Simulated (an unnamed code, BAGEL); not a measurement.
# Timings for C3H6S: HF, CCSD(T) and more

C3H6S (SMILES SC1CC1) has 10 atoms, and is taken here as neutral and with spin multiplicity 1. A run at the CCSD(T)/def2-SVP level (90 basis functions) took 5.7 s in the unnamed code, on 2 threads of an Intel Xeon Platinum 8259CL (Cascade Lake). Every run below took under ten seconds.

Neighbour distances: C–S 1.80 Å, C–C 1.51 Å, S–H 1.36 Å, C–H 1.09 Å. Single points, computed with the unnamed code. Each run used 2 threads of an Intel Xeon Platinum 8259CL (Cascade Lake).

| Method | Basis | Energy (hartree) | Correlation energy (hartree) | Wall time | Notes |
| --- | --- | --- | --- | --- | --- |
| MP2 | def2-TZVPP (219 functions) | −515.33089 | −0.68676 | 6.9 s | 8 frozen orbitals |
| CCSD(T) | def2-SVP (90 functions) | −514.99812 | −0.61941 | 5.7 s | 8 frozen orbitals |

No cost ratio is given, since the runs differ in settings.

Another geometry was used too. Neighbour distances: C–S 1.80 Å, C–C 1.50 Å, S–H 1.33 Å, C–H 1.08 Å. Single points, run with BAGEL 1.2.2. Settings: def2-SVP (90 functions); density fitting with qzvpp-jkfit. Each run used 1 thread of an Arm Neoverse V2.

| Method | Energy (hartree) | HOMO–LUMO gap (eV) | Dipole (D) | Wall time |
| --- | --- | --- | --- | --- |
| HF | −514.37905 | 14.34 | 1.64 | 1.1 s |
| B3LYP | −515.88989 | 7.32 | 1.45 | 7.5 s |

No ratio is drawn from the two times, because of a very short run.

The CCSD(T)/def2-SVP run was launched with `dft run input.yaml --threads 2 --pin off --max-ram 5220MiB --events-out events.jsonl --progress --plain --runs-dir runs`.

Each time is the wall time of a single run on a host shared with other jobs, which makes it rough. The times of the unnamed code are those of a development build of December 2026. Unless noted, its times include a search for a lower state from other starts. The results hold for the settings shown, and need not be converged.
